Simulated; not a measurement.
What r²SCAN and CCSD(T) cost for C6H8OS

C6H8OS (SMILES CSCC(=O)C1C=C1) has 16 atoms, and is taken here as neutral and with spin multiplicity 1. A run at the CCSD(T)/def2-SVP level (156 basis functions) took 2.3 min, on 2 threads of an Intel Xeon at 2.5 GHz (Skylake/Cascade Lake). Every run below took under five minutes.

Neighbour distances: C–S 1.82 to 1.84 Å, C–O 1.23 Å, C–C 1.30 to 1.52 Å, C–H 1.09 to 1.11 Å. Single points, computed with an electronic-structure code. Each run used 2 threads of an Intel Xeon at 2.5 GHz (Skylake/Cascade Lake).

Method   Basis                       Energy (hartree)  Correlation energy (hartree)  Wall time  Notes
MP2      def2-TZVPP (371 functions)  −705.66262        −1.38328                      54 s       12 frozen orbitals
CCSD(T)  def2-SVP (156 functions)    −705.02471        −1.23031                      2.3 min    12 frozen orbitals

No ratio is drawn from the two times, since the runs differ in settings.

Another geometry was used too. Neighbour distances: C–S 1.81 to 1.82 Å, C–O 1.21 Å, C–C 1.29 to 1.52 Å, C–H 1.06 to 1.09 Å. Single point, run with an electronic-structure code. Settings: def2-SVP (156 functions); no search from other starts. r²SCAN-D4 took 6.3 s on 2 threads of an Intel Xeon at 2.5 GHz (Skylake/Cascade Lake). Result: energy −706.21123 hartree, HOMO–LUMO gap 3.76 eV.

The CCSD(T)/def2-SVP run was launched with:
    dft run input.yaml --threads 2 --pin off --max-ram 5220MiB --events-out events.jsonl --progress --plain --runs-dir runs

Each time is the wall time of a single run on a shared host, where other jobs can slow it. The program was a development build of December 2026, and later builds may differ in speed. Unless noted, its times include a search for a lower state from other starts. Results belong to these settings; their convergence is not shown here.
